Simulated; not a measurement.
CH4KNSi: results and run times by method

CH4KNSi (SMILES CN=[SiH][K]) has 8 atoms, and is taken here as neutral and with spin multiplicity 1. A run at the r²SCAN-D4/def2-SVP level (90 basis functions) took 0.84 s, on 2 threads of an AMD EPYC 9R45 (Zen 5).

Neighbour distances include: K–Si 3.06 Å, Si–N 1.63 Å, C–N 1.41 Å, Si–H 1.48 Å. Single points, run with an electronic-structure code. Each run used 2 threads of an AMD EPYC 9R45 (Zen 5).

Method     Basis                    Energy (hartree)  Wall time  Notes
r²SCAN-D4  def2-SVP (90 functions)  −984.27480        0.84 s     no search from other starts
HF         STO-3G (36 functions)    −972.06904        0.16 s

No cost ratio is given, since the runs differ in settings.

The r²SCAN-D4/def2-SVP run was launched with:
    dft run input.yaml --threads 2 --pin off --max-ram 4350MiB --events-out events.jsonl --progress --plain --runs-dir runs

Each time is the wall time of a single run on a shared host, where other jobs can slow it. The program was a development build of December 2026, and later builds may differ in speed. Unless noted, its times include a search for a lower state from other starts. The results hold for the settings shown, and need not be converged.
